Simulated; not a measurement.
# What PBE and CCSD(T) cost for C5H10S

C5H10S has 16 atoms, and is taken here with a charge of +1 and with spin multiplicity 2. A run at the CCSD(T)/def2-TZVPP level (337 basis functions) needed 34 s, on one NVIDIA H100 GPU and 2 threads of an AMD EPYC 7R13 (Zen 3).

Neighbour distances: C–S 1.80 to 1.82 Å, C–C 1.33 to 1.52 Å, C–H 1.08 to 1.09 Å. Single points, computed with an electronic-structure code. Settings: unrestricted. Hardware for each run: one NVIDIA H100 GPU and 2 threads of an AMD EPYC 7R13 (Zen 3).

| Method | Basis | Energy (hartree) | Correlation energy (hartree) | Wall time | Notes |
| --- | --- | --- | --- | --- | --- |
| PBE-D4 | def2-TZVPP (337 functions) | −594.06694 | – | 6.0 s |  |
| r²SCAN-D4 | def2-TZVPP (337 functions) | −594.35350 | – | 6.0 s |  |
| B3LYP-D4 | def2-TZVPP (337 functions) | −594.54590 | – | 4.3 s |  |
| PBE0-D4 | def2-TZVPP (337 functions) | −594.12616 | – | 4.5 s |  |
| ωB97M-V | def2-TZVPP (337 functions) | −594.36200 | – | 7.0 s |  |
| B2PLYP | def2-TZVPP (337 functions) | −594.18096 | – | 6.0 s | 10 frozen orbitals |
| MP2 | def2-QZVPP (655 functions) | −593.55553 | −1.05276 | 18 s | 10 frozen orbitals |
| CCSD(T) | def2-TZVPP (337 functions) | −593.58504 | −1.10256 | 34 s | 10 frozen orbitals |

No ratio to PBE-D4/def2-TZVPP is drawn for the higher levels, because of different settings or searches for a lower state.

The CCSD(T)/def2-TZVPP run was launched with `dft run in.yaml --threads 2 --pin off --events-out ev --progress --plain --max-ram 22528MiB --backend cuda --devices 0, --max-vram 18GiB`.

Times are wall-clock times, each measured once on a host shared with other jobs, which makes it rough. Other jobs may have used the GPU too. The times of the program are those of a development build of December 2026. Unless noted, its times include a search for a lower state from other starts. Results belong to these settings; their convergence is not shown here.
